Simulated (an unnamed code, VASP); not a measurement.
# PtAu2O3 at 2 levels of theory: results, times and hardware

The system is a crystal of composition PtAu2O3. A relaxation of cell and atoms at the r²SCAN+rVV10 level (6 atoms, 12×12×2 k mesh) finished in 49 s in the unnamed code, on 2 threads of an AMD EPYC 7R13 (Zen 3).

Starting cell: 6 atoms, space group P-3m1, edges of 3.022, 3.022 and 11.007 Å, angles of 90°, 90° and 120°, 14.51 Å³ per atom. Relaxation of cell and atoms, computed with the unnamed code. Settings: plane waves to 500 eV with PAW; a 12×12×2 k mesh; no spin polarisation. r²SCAN+rVV10 took 49 s on 2 threads of an AMD EPYC 7R13 (Zen 3). Result: relaxed volume 13.82 Å³/atom, no gap.

The cell is the same as at the start above. Single point with forces, stress and fields on a grid, run with VASP 6.6.1. Settings: plane waves to 600 eV with PAW (Au, O, Pt); a 9×9×4 k mesh; no spin polarisation; PBEsol with 1 MPI rank on an Intel Xeon (Emerald Rapids). Result: no gap, pressure 0.4 GPa, largest force 0.109 eV/Å.

The r²SCAN+rVV10 run was launched with `dft run input.yaml --threads 2 --pin off --max-ram 29491MiB --backend cpu --events-out ev --progress --plain --runs-dir out`.

Each time is the wall time of a single run on a shared host, where other jobs can slow it. The unnamed code was a development build of December 2026, and later builds may differ in speed. The results hold for the settings shown, and need not be converged.
